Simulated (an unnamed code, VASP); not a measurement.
# How long does r²SCAN take for MoN2H8O4?

The system is a periodic cell of composition MoN2H8O4. A run at the r²SCAN level (30 atoms, 4×4×3 k mesh) finished in 78 s in the unnamed code, on 1 thread of an Intel Xeon Platinum 8375C (Ice Lake).

Cell: 30 atoms, space group C2/m, edges of 7.044, 7.044 and 7.959 Å, angles of 112.5°, 112.5° and 61.5°, 10.36 Å³ per atom. Single points with forces, stress, populations and field gradients, run with the unnamed code. Settings: a 4×4×3 k mesh; no spin polarisation. Each run used 1 thread of an Intel Xeon Platinum 8375C (Ice Lake).
- PBE (plane waves to 420 eV with PAW; also fields on a grid): 39 s; gap 3.54 eV, pressure −1.8 GPa, largest force 0.926 eV/Å
- r²SCAN (plane waves to 500 eV with PAW): 78 s; gap 3.87 eV, pressure −4.9 GPa, largest force 1.444 eV/Å

No ratio is drawn from the two times, since the runs differ in settings. The forces show that the atoms are well away from equilibrium.

Another cell: 30 atoms, space group C2/m, edges of 7.200, 7.200 and 7.848 Å, angles of 113.9°, 113.9° and 55.2°, 9.90 Å³ per atom. Single point with forces, stress and field gradients, run with VASP 6.6.1. Settings: plane waves to 580 eV with PAW (H, Mo_sv, N, O); a 4×4×4 k mesh; no spin polarisation; r²SCAN. Result: gap 4.50 eV, pressure −5.1 GPa, largest force 1.107 eV/Å.

The forces show that the atoms are well away from equilibrium.

The r²SCAN (unnamed code) run was launched with `dft run input.yaml --threads 1 --pin off --max-ram 2560MiB --backend cpu --events-out ev --progress --plain --runs-dir out`.

Times are wall-clock times, each measured once on a shared host, where other jobs can slow it. The unnamed code was a development build of December 2026, and later builds may differ in speed. Gaps are read on the k mesh, which can miss the band edges. The results hold for the settings shown, and need not be converged.
